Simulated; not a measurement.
GaH3BrF: results and run times by method

GaH3BrF has 6 atoms, and is taken here as neutral and with spin multiplicity 1. A geometry optimisation at the B3LYP-D4/def2-SVP level (93 basis functions) needed 16 s, on 2 threads of an Intel Xeon 6975P-C (Granite Rapids). Every run below took under a minute.

Neighbour distances at the start: Ga–Br 2.40 Å, Ga–H 1.56 Å, F–H 0.91 Å. No bond of normal length joins GaH2Br and HF, which come within 2.80 Å. Geometry optimisation, run with an electronic-structure code. Settings: def2-SVP (93 functions); unrestricted. B3LYP-D4 took 16 s on 2 threads of an Intel Xeon 6975P-C (Granite Rapids). Result: energy −4600.15354 hartree, dipole 1.07 D.

Neighbour distances at the start: Ga–Br 2.41 Å, Ga–H 1.57 Å, F–H 0.92 Å. No bond of normal length joins GaH2Br and HF, which come within 2.80 Å. Geometry optimisation, run with an electronic-structure code. Settings: def2-SVP (93 functions). BLYP-D4 took 7.7 s on 2 threads of an Intel Xeon Platinum 8488C (Sapphire Rapids). Result: energy −4600.14759 hartree, dipole 0.95 D.

The B3LYP-D4 run was launched with:
    dft run input.yaml --threads 2 --pin off --max-ram 3072MiB --backend cpu --events-out ev --progress --plain --runs-dir out

Times are wall-clock times, each measured once on a host shared with other jobs, which makes it rough. The program was a development build of December 2026, and later builds may differ in speed. Unless noted, its times include a search for a lower state from other starts. The results hold for the settings shown, and need not be converged.
